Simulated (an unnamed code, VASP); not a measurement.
# What PBE and HSE06 cost for Zr8BO16

The system is a supercell of composition Zr8BO16 with a charge of +1 per cell. A run at the HSE06 level (25 atoms, 1×1×1 shifted k mesh) took 5.3 s in the unnamed code, on 8 threads of an AMD EPYC 9R45 (Zen 5), building on an earlier run. Every run below took under five minutes.

Cell: 25 atoms, edges of 7.358 Å, angles of 121°, 121° and 88.2°, 11.08 Å³ per atom. Single points with forces, run with the unnamed code. Settings: a 1×1×1 shifted k mesh; no spin polarisation. Hardware for each run: 8 threads of an AMD EPYC 9R45 (Zen 5).

| Method | Basis | Gap (eV) | Largest force (eV/Å) | Wall time | Notes |
| --- | --- | --- | --- | --- | --- |
| PBE | PAW (an earlier set), 550 eV | 2.23 | 0.015 | 1.1 s |  |
| r²SCAN | PAW (an earlier set), 500 eV | 2.57 | 0.283 | 1.3 s |  |
| HSE06 | PAW (an earlier set), 420 eV | 3.41 | 0.452 | 5.3 s | started from an earlier run; also populations and analysis of states |

No ratio to PBE is drawn for r²SCAN or HSE06, since the runs differ in settings.

Cell: 25 atoms, edges of 7.358 Å, angles of 121°, 121° and 88.2°, 11.08 Å³ per atom. Its atoms' positions may differ from those above. Single point with forces, stress and fields on a grid, computed with VASP 6.6.1. Settings: plane waves to 520 eV with PAW (B, O, Zr_sv); a 1×1×1 k mesh; no spin polarisation; PBE0 (PRECFOCK = Fast). Result: largest force 0.265 eV/Å.

The HSE06 run was launched with `dft run input.yaml --threads 8 --pin off --max-ram 18841MiB --backend cpu --events-out ev --progress --plain --runs-dir out`.

Times are wall-clock times, each measured once on a shared host, where other jobs can slow it. The times of the unnamed code are those of a development build of December 2026. Gaps lie between the cell's highest filled and lowest empty level on the k mesh. The 1×1×1 mesh is coarse, and a denser one would cost more. Results belong to these settings; their convergence is not shown here.
